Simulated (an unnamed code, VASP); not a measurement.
# How long does r²SCAN take for CoSbS?

The system is a crystal of composition CoSbS. A relaxation of cell and atoms at the r²SCAN level (6 atoms, 4×3×5 k mesh) took 2.7 min in the unnamed code, on 1 thread of an Arm Neoverse V1.

Starting cell: 6 atoms, space group Pmn2_1, edges of 4.844, 5.818 and 3.587 Å, angles of 90°, 16.85 Å³ per atom. Relaxation of cell and atoms, computed with the unnamed code. Further output: fields on a grid. Settings: plane waves to 500 eV with PAW; a 4×3×5 k mesh; no spin polarisation. r²SCAN took 2.7 min on 1 thread of an Arm Neoverse V1. Result: relaxed volume 17.02 Å³/atom, gap 0.27 eV.

Another cell: 6 atoms, space group Pmn2_1, edges of 3.627, 4.886 and 5.844 Å, angles of 90°, 17.26 Å³ per atom. Single point with forces, stress and fields on a grid, run with VASP 6.6.1. Settings: plane waves to 520 eV with PAW (Co, S, Sb); a 10×8×6 k mesh; no spin polarisation; PBE. Result: no gap, pressure −0.3 GPa, largest force 0.014 eV/Å.

The r²SCAN run was launched with `dft run input.yaml --threads 1 --pin off --max-ram 2560MiB --backend cpu --events-out ev --progress --plain --runs-dir out`.

Times are wall-clock times, each measured once on a shared host, where other jobs can slow it. The times of the unnamed code are those of a development build of December 2026. Gaps are read on the k mesh, which can miss the band edges. The results hold for the settings shown, and need not be converged.
